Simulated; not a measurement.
# SiPH2 at 13 levels of theory: results, times and hardware

SiPH2 has 4 atoms, and is taken here with a charge of +1 and with spin multiplicity 3, which need not be its ground state. A run at the CCSDT(Q)/cc-pVTZ level (96 basis functions) finished in 13 s, on one NVIDIA H100 GPU and 2 threads of an AMD EPYC 7R13 (Zen 3). Every run below took under five minutes.

Neighbour distances: Si–P 2.06 Å, Si–H 1.49 Å. Single points, computed with an electronic-structure code. Settings: unrestricted.

| Method | Basis | Energy (hartree) | Correlation energy (hartree) | Wall time | Hardware | Notes |
| --- | --- | --- | --- | --- | --- | --- |
| PBE | cc-pVTZ (96 functions) | −631.36148 | – | 2.8 s | 1 × NVIDIA H100 + 2 threads, AMD EPYC 7R13 (Zen 3) |  |
| B97M-V | cc-pVTZ (96 functions) | −631.51277 | – | 1.7 s | 1 × NVIDIA H100 + 2 threads, AMD EPYC 7R13 (Zen 3) |  |
| r²SCAN | cc-pVTZ (96 functions) | −631.61786 | – | 1.8 s | 1 × NVIDIA H100 + 2 threads, AMD EPYC 7R13 (Zen 3) | also forces |
| HF | cc-pVTZ (96 functions) | −630.52830 | – | 1.8 s | 1 thread, AMD EPYC 7R13 (Zen 3) |  |
| B3LYP | cc-pVTZ (96 functions) | −631.71371 | – | 1.6 s | 1 × NVIDIA H100 + 2 threads, AMD EPYC 7R13 (Zen 3) |  |
| PBE0 | cc-pVTZ (96 functions) | −631.42083 | – | 1.5 s | 1 × NVIDIA H100 + 2 threads, AMD EPYC 7R13 (Zen 3) | also forces |
| ωB97M-V | cc-pVTZ (96 functions) | −631.62784 | – | 1.8 s | 1 × NVIDIA H100 + 2 threads, AMD EPYC 7R13 (Zen 3) | also forces |
| B2PLYP | cc-pVTZ (96 functions) | −631.42952 | – | 1.2 s | 1 × NVIDIA H100 + 2 threads, AMD EPYC 7R13 (Zen 3) | 10 frozen orbitals |
| MP2 | def2-mTZVP (50 functions) | −630.62909 | −0.13314 | 0.24 s | 1 thread, Arm Neoverse V1 | 10 frozen orbitals; density fitting |
| RPA@PBE | cc-pVTZ (96 functions) | −630.90768 | −0.40684 | 1.9 s | 1 × NVIDIA H100 + 2 threads, AMD EPYC 7R13 (Zen 3) | 10 frozen orbitals |
| CCSD(T) | cc-pVTZ (96 functions) | −630.76571 | −0.23739 | 4.1 s | 1 × NVIDIA H100 + 2 threads, AMD EPYC 7R13 (Zen 3) | 10 frozen orbitals; also forces |
| CCSD(T) | def2-QZVPP (200 functions) | −630.79031 | −0.25133 | 18 s | 4 threads, Arm Neoverse V1 | 10 frozen orbitals |
| CCSDT | cc-pVDZ (46 functions) | −630.69509 | −0.19451 | 76 s | 1 thread, Arm Neoverse V1 | 10 frozen orbitals; also forces |
| CCSDT(Q) | cc-pVTZ (96 functions) | −630.76772 | −0.23940 | 13 s | 1 × NVIDIA H100 + 2 threads, AMD EPYC 7R13 (Zen 3) | 10 frozen orbitals |

No ratio to PBE/cc-pVTZ is drawn for the higher levels, because of different hardware or settings or searches for a lower state. CCSDT(Q)/cc-pVTZ lies 2.01 millihartree below CCSD(T)/cc-pVTZ.

The CCSDT(Q)/cc-pVTZ run was launched with `dft run in.yaml --threads 2 --pin off --events-out ev --progress --plain --max-ram 15360MiB --backend cuda --devices 0, --max-vram 18GiB`.

Times are wall-clock times, each measured once on a host shared with other jobs, which makes it rough. Other jobs may have used the GPU too. The program was a development build of December 2026, and later builds may differ in speed. Unless noted, its times include a search for a lower state from other starts. The results hold for the settings shown, and need not be converged.
